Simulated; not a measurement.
# Timings for CH4BO: PBE, CCSD(T) and more

CH4BO has 7 atoms, and is taken here as neutral and with spin multiplicity 2. A run at the CCSD(T)/def2-TZVPP level (149 basis functions) finished in 82 s, on 2 threads of an Arm Neoverse V1. Every run below took under five minutes.

Neighbour distances: B–C 1.38 Å, O–H 0.96 to 0.97 Å, C–H 1.09 Å. No bond of normal length joins CH2B and H2O, which come within 2.33 Å. Single points, computed with an electronic-structure code. Settings: def2-TZVPP (149 functions); unrestricted. Each one ran with 2 threads of an Arm Neoverse V1.

| Method | Energy (hartree) | Correlation energy (hartree) | Wall time | Notes |
| --- | --- | --- | --- | --- |
| PBE-D4 | −140.31181 | – | 2.7 s |  |
| r²SCAN-D4 | −140.41102 | – | 5.5 s |  |
| B3LYP-D4 | −140.50495 | – | 4.1 s |  |
| PBE0-D4 | −140.32152 | – | 3.9 s |  |
| ωB97M-V | −140.42299 | – | 12 s |  |
| CCSD(T) | −140.20306 | −0.53566 | 82 s | 3 frozen orbitals |

No ratio to PBE-D4 is drawn for the higher levels, because of different settings or searches for a lower state. ⟨S²⟩ of the unrestricted determinant reaches 0.90, against 0.75 for a pure spin state.

The CCSD(T) run was launched with `dft run in.yaml --threads 2 --pin off --events-out ev --progress --plain --max-ram 4352MiB`.

Times are wall-clock times, each measured once on a shared host, where other jobs can slow it. The program was a development build of December 2026, and later builds may differ in speed. Unless noted, its times include a search for a lower state from other starts. The results hold for the settings shown, and need not be converged.
